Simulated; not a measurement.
C4H4FN3 at 2 levels of theory: results, times and hardware

C4H4FN3 (SMILES C=Cn1ncc(F)n1) has 12 atoms, and is taken here as neutral and with spin multiplicity 1. A run at the r²SCAN-D4/def2-SVP level (132 basis functions) needed 1.9 s, on 4 threads of an Arm Neoverse V1.

Neighbour distances include: C–F 1.32 Å, N–N 1.32 Å, C–N 1.32 to 1.39 Å, C–C 1.32 to 1.40 Å. Single points, run with an electronic-structure code. Hardware for each run: 4 threads of an Arm Neoverse V1.

Method     Basis                     Energy (hartree)  Wall time  Notes
r²SCAN-D4  def2-SVP (132 functions)  −418.33318        1.9 s      no search from other starts
HF         STO-3G (44 functions)     −411.11452        0.16 s

No cost ratio is given, since the runs differ in settings.

The r²SCAN-D4/def2-SVP run was launched with:
    dft run input.yaml --threads 4 --pin off --max-ram 7830MiB --events-out events.jsonl --progress --plain --runs-dir runs

Times are wall-clock times, each measured once on a host shared with other jobs, which makes it rough. The times of the program are those of a development build of December 2026. Unless noted, its times include a search for a lower state from other starts. The results hold for the settings shown, and need not be converged.
